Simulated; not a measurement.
# How long does CCSD(T) take for CH4SeSi?

CH4SeSi has 7 atoms, and is taken here as neutral and with spin multiplicity 1. A run at the CCSD(T)/def2-TZVPP level (177 basis functions) needed 53 s, on 2 threads of an Arm Neoverse V1.

Neighbour distances include: C–Se 1.86 Å, Si–C 1.78 Å, Se–H 1.48 to 1.51 Å, Si–H 1.55 Å. Single points, run with an electronic-structure code. Settings: def2-TZVPP (177 functions). Each run used 2 threads of an Arm Neoverse V1.
- PBE-D4: 2.0 s; energy −2730.88879 hartree
- r²SCAN-D4: 4.9 s; energy −2731.38023 hartree
- B3LYP-D4: 3.1 s; energy −2731.51444 hartree
- PBE0-D4: 3.2 s; energy −2730.99181 hartree, HOMO–LUMO gap 4.20 eV
- ωB97M-V: 10 s; energy −2731.25969 hartree
- CCSD(T) (15 frozen orbitals): 53 s; energy −2729.47341 hartree, correlation energy −0.62822 hartree

At the same numerical settings on the same kind of machine, r²SCAN-D4 took about 2.4 times as long as PBE-D4, ωB97M-V about 4.9 times and CCSD(T) about 26 times.

The CCSD(T) run was launched with `dft run in.yaml --threads 2 --pin off --events-out ev --progress --plain --max-ram 4352MiB`.

Each time is the wall time of a single run on a shared host, where other jobs can slow it. The times of the program are those of a development build of December 2026. Unless noted, its times include a search for a lower state from other starts. The results hold for the settings shown, and need not be converged.
